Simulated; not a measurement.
# How long does r²SCAN take for C2H8N2Sn?

C2H8N2Sn (SMILES CC(N)[NH][SnH]) has 13 atoms, and is taken here as neutral and with spin multiplicity 1. A run at the r²SCAN-D4/def2-SVP level (122 basis functions) finished in 3.6 s, on 2 threads of an Arm Neoverse V1. Every run below took under ten seconds.

Neighbour distances include: Sn–N 2.02 Å, C–N 1.44 to 1.46 Å, C–C 1.53 Å, Sn–H 1.82 Å. Single points, run with an electronic-structure code. Each one ran with 2 threads of an Arm Neoverse V1.

| Method | Basis | Energy (hartree) | HOMO–LUMO gap (eV) | Wall time | Notes |
| --- | --- | --- | --- | --- | --- |
| r²SCAN-D4 | def2-SVP (122 functions) | −404.64425 | 3.07 | 3.6 s | no search from other starts; core potential |
| HF | STO-3G (55 functions) | −6150.21205 | – | 0.64 s |  |

No ratio is drawn from the two times, since the runs differ in settings.

The r²SCAN-D4/def2-SVP run was launched with `dft run input.yaml --threads 2 --pin off --max-ram 5220MiB --events-out events.jsonl --progress --plain --runs-dir runs`.

Each time is the wall time of a single run on a host shared with other jobs, which makes it rough. The program was a development build of December 2026, and later builds may differ in speed. Unless noted, its times include a search for a lower state from other starts. The results hold for the settings shown, and need not be converged.
